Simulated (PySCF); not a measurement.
# The cost of calculations on C3H7OS

C3H7OS (SMILES CC([O-])CS) has 12 atoms, and is taken here with a charge of −1 and with spin multiplicity 1. An NMR calculation at the PBE0/pcSseg-1 level (127 basis functions) took 7.0 s in PySCF, on 1 thread of an Arm Neoverse V2. Every run below took under ten seconds.

Neighbour distances include: C–S 1.84 Å, C–O 1.32 Å, C–C 1.55 to 1.56 Å, S–H 1.35 Å. NMR calculation, computed with PySCF 2.14.0 (with in-house routines). Settings: pcSseg-1 (127 functions); density fitting. PBE0 took 7.0 s on 1 thread of an Arm Neoverse V2. Result: mean C shielding 129.4 ppm, mean H shielding 29.69 ppm, HOMO–LUMO gap 4.91 eV.

The geometry is the same as above. Single point, computed with PySCF 2.14.0 (with in-house routines). Settings: ma-def2-TZVP (223 functions); density fitting; continuum solvent, dichloromethane. ωB97X-D3(BJ) took 9.3 s on 1 thread of an Arm Neoverse V2. Result: energy −592.22130 hartree, HOMO–LUMO gap 8.91 eV.

Each time is the wall time of a single run on a host shared with other jobs, which makes it rough. The results hold for the settings shown, and need not be converged.
